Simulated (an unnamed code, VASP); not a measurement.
# The cost of calculations on LiPb

The system is a crystal of composition LiPb. A run at the HSE03 level (2 atoms, 4×4×4 k mesh) needed 87 s in VASP, with 1 MPI rank on an Intel Xeon 6975P-C (Granite Rapids).

Cell: 2 atoms, space group Pm-3m, edges of 3.522 Å, angles of 90°, 21.84 Å³ per atom. Single points, computed with VASP 6.6.1. Settings: plane waves to 520 eV with PAW (Li_sv, Pb_d); no spin polarisation.
- PBE (4×4×4 shifted mesh): 3.7 s with 1 MPI rank on an Intel Xeon Platinum 8488C (Sapphire Rapids); no gap
- revPBE (4×4×4 shifted mesh): 4.2 s with 1 MPI rank on an Intel Xeon Platinum 8488C (Sapphire Rapids); no gap
- r²SCAN (4×4×4 shifted mesh): 14 s with 1 MPI rank on an Intel Xeon Platinum 8488C (Sapphire Rapids); no gap
- HSE03 (4×4×4 mesh; PRECFOCK = Fast; also field gradients): 87 s with 1 MPI rank on an Intel Xeon 6975P-C (Granite Rapids); no gap

At the same numerical settings on the same kind of machine, r²SCAN took about 3.8 times as long as PBE. No ratio to PBE is drawn for HSE03, since the runs differ in hardware and settings. The times of r²SCAN and HSE03 include a first step with PBE, which took 3.0 s and 2.5 s.

The starting cell is the same as above. Relaxations of cell and atoms, run with the unnamed code. Settings: an 8×8×8 k mesh; no spin polarisation. Hardware for each run: 2 threads of an Intel Xeon Platinum 8259CL (Cascade Lake).
- PBE (plane waves to 420 eV with PAW): relaxed volume 22.87 Å³/atom, no gap
- r²SCAN (plane waves to 500 eV with PAW): relaxed volume 22.22 Å³/atom, no gap

Each step of the HSE03 run was launched with `mpirun -np 1 vasp_std > vasp.out`.

Each time is the wall time of a single run on a host shared with other jobs, which makes it rough. Results belong to these settings; their convergence is not shown here.
